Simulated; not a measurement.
# How long does r²SCAN take for Cu2Tl2GeTe?

The system is a crystal of composition Cu2Tl2GeTe. A run at the r²SCAN level (6 atoms, 8×8×4 k mesh) needed 30 s, on 1 thread of an AMD EPYC 9R45 (Zen 5). Every run below took under five minutes.

Cell: 6 atoms, space group P4mm, edges of 4.094, 4.094 and 8.586 Å, angles of 90°, 23.99 Å³ per atom. Single points with forces and stress, run with an electronic-structure code. Settings: an 8×8×4 k mesh; no spin polarisation. Each run used 1 thread of an AMD EPYC 9R45 (Zen 5).

| Method | Basis | Gap (eV) | Pressure (GPa) | Largest force (eV/Å) | Wall time | Notes |
| --- | --- | --- | --- | --- | --- | --- |
| PBE | PAW, 420 eV | none | 0.0 | 0.006 | 94 s | also bands on a path, DOS, Bader charges and populations |
| r²SCAN | PAW, 500 eV | none | −1.5 | 0.235 | 30 s |  |

No cost ratio is given, since the runs differ in settings.

The r²SCAN run was launched with `dft run input.yaml --threads 1 --pin off --max-ram 2560MiB --backend cpu --events-out ev --progress --plain --runs-dir out`.

Each time is the wall time of a single run on a host shared with other jobs, which makes it rough. The program was a development build of December 2026, and later builds may differ in speed. The results hold for the settings shown, and need not be converged.
